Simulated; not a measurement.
CH2FSiZn: results and run times by method

CH2FSiZn has 6 atoms, and is taken here as neutral and with spin multiplicity 2. A run at the CCSD(T)/def2-SVP level (87 basis functions) needed 25 s, on 2 threads of an Intel Xeon at 2.7 GHz. Every run below took under a minute.

Neighbour distances include: Zn–C 1.95 Å, Si–F 1.63 Å, Si–C 1.69 Å, Si–H 1.48 Å. Single points, computed with an electronic-structure code. Settings: unrestricted. Hardware for each run: 2 threads of an Intel Xeon at 2.7 GHz.

Method   Basis                       Energy (hartree)  Correlation energy (hartree)  Dipole (D)  Wall time  Notes
PBE0     def2-TZVPD (189 functions)  −2207.56262       –                             1.03        11 s       also forces
MP2      def2-TZVPP (196 functions)  −2206.59578       −1.34319                      –           13 s       12 frozen orbitals
CCSD(T)  def2-SVP (87 functions)     −2205.50547       −0.78299                      –           25 s       12 frozen orbitals

No ratio to PBE0/def2-TZVPD is drawn for MP2/def2-TZVPP or CCSD(T)/def2-SVP, since the runs differ in settings.

Another geometry was used too. Neighbour distances include: Zn–C 2.16 Å, Si–F 1.63 Å, Si–C 1.76 Å, Si–H 1.45 Å. Single point, run with an electronic-structure code. Settings: def2-SVP (87 functions); unrestricted; no search from other starts. r²SCAN-D4 took 2.5 s on 2 threads of an Intel Xeon at 2.7 GHz. Result: energy −2207.41668 hartree.

The CCSD(T)/def2-SVP run was launched with:
    dft run input.yaml --threads 2 --pin off --max-ram 4350MiB --events-out events.jsonl --progress --plain --runs-dir runs

Times are wall-clock times, each measured once on a host shared with other jobs, which makes it rough. The times of the program are those of a development build of December 2026. Unless noted, its times include a search for a lower state from other starts. The results hold for the settings shown, and need not be converged.
